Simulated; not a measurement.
# The cost of calculations on B7H13

B7H13 has 20 atoms, and is taken here with a charge of +1 and with spin multiplicity 2. A run at the CCSD(T)/def2-SVP level (163 basis functions) took 3.4 min, on 4 threads of an Arm Neoverse V1, building on an earlier run. Every run below took under five minutes.

Neighbour distances: B–B 1.72 to 1.96 Å, B–H 1.20 to 1.43 Å. Single points, run with an electronic-structure code. Settings: unrestricted; no search from other starts. Hardware for each run: 4 threads of an Arm Neoverse V1.
- PBE-D4 (def2-TZVP, 295 functions; started from an earlier run): 9.0 s; energy −181.15893 hartree
- LC-ωPBE (def2-TZVP, 295 functions; started from an earlier run): 12 s; energy −181.31426 hartree
- PBE0-D4 (def2-TZVP, 295 functions): 16 s; energy −181.21269 hartree
- CCSD(T) (def2-SVP, 163 functions; 7 frozen orbitals; started from an earlier run): 3.4 min; energy −180.61774 hartree, correlation energy −0.83735 hartree

No ratio to PBE-D4/def2-TZVP is drawn for LC-ωPBE/def2-TZVP, PBE0-D4/def2-TZVP or CCSD(T)/def2-SVP, because of different settings or a start from an earlier run.

The CCSD(T)/def2-SVP run was launched with `dft run in.yaml --threads 4 --pin off --events-out ev --progress --plain --max-ram 4787MiB`.

Times are wall-clock times, each measured once on a shared host, where other jobs can slow it. The program was a development build of December 2026, and later builds may differ in speed. The results hold for the settings shown, and need not be converged.
